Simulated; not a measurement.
# How long does CCSD(T) take for C2H4BFO?

C2H4BFO (SMILES CB(F)C=O) has 9 atoms, and is taken here as neutral and with spin multiplicity 1. A run at the CCSD(T)/def2-TZVPP level (211 basis functions) took 64 s, on 2 threads of an Intel Xeon at 2.6 GHz. Every run below took under five minutes.

Neighbour distances: B–F 1.32 Å, C–O 1.21 Å, B–C 1.55 to 1.62 Å, C–H 1.09 to 1.12 Å. Single points, computed with an electronic-structure code. Each run used 2 threads of an Intel Xeon at 2.6 GHz.

| Method | Basis | Energy (hartree) | Correlation energy (hartree) | HOMO–LUMO gap (eV) | Dipole (D) | Wall time | Notes |
| --- | --- | --- | --- | --- | --- | --- | --- |
| LDA | def2-TZVPP (211 functions) | −276.49981 | – | 1.92 | – | 1.1 s |  |
| BLYP-D4 | def2-TZVPP (211 functions) | −278.63909 | – | 2.15 | – | 1.9 s |  |
| B97M-V | def2-TZVPP (211 functions) | −278.64588 | – | 2.80 | – | 7.5 s |  |
| r²SCAN-D4 | def2-TZVPP (211 functions) | −278.54762 | – | 2.56 | 3.29 | 3.8 s | also forces |
| HSE06-D4 | def2-TZVPP (211 functions) | −278.37169 | – | 3.94 | – | 2.7 s |  |
| PBE0-D4 | def2-TZVPP (211 functions) | −278.38572 | – | 4.74 | – | 2.4 s |  |
| ωB97X-V | def2-TZVPP (211 functions) | −278.60296 | – | 9.58 | – | 6.5 s |  |
| B2PLYP | def2-TZVPP (211 functions) | −278.49580 | – | – | – | 4.8 s | 5 frozen orbitals |
| MP2 | def2-QZVPP (405 functions) | −278.19450 | −0.96846 | – | – | 18 s | 5 frozen orbitals |
| RPA@PBE | def2-TZVPP (211 functions) | −278.58366 | −1.42385 | – | – | 5.0 s | 5 frozen orbitals |
| CCSD(T) | def2-TZVPP (211 functions) | −278.17333 | −0.95977 | – | – | 64 s | 5 frozen orbitals |

On like hardware and at like settings, B2PLYP/def2-TZVPP took about 4.2 times as long as LDA/def2-TZVPP, RPA@PBE/def2-TZVPP about 4.3 times and CCSD(T)/def2-TZVPP about 56 times. No ratio to LDA/def2-TZVPP is drawn for r²SCAN-D4/def2-TZVPP or MP2/def2-QZVPP, since the runs differ in settings.

The CCSD(T)/def2-TZVPP run was launched with `dft run in.yaml --threads 2 --pin off --events-out ev --progress --plain --max-ram 4352MiB`.

Times are wall-clock times, each measured once on a shared host, where other jobs can slow it. The times of the program are those of a development build of December 2026. Unless noted, its times include a search for a lower state from other starts. The results hold for the settings shown, and need not be converged.
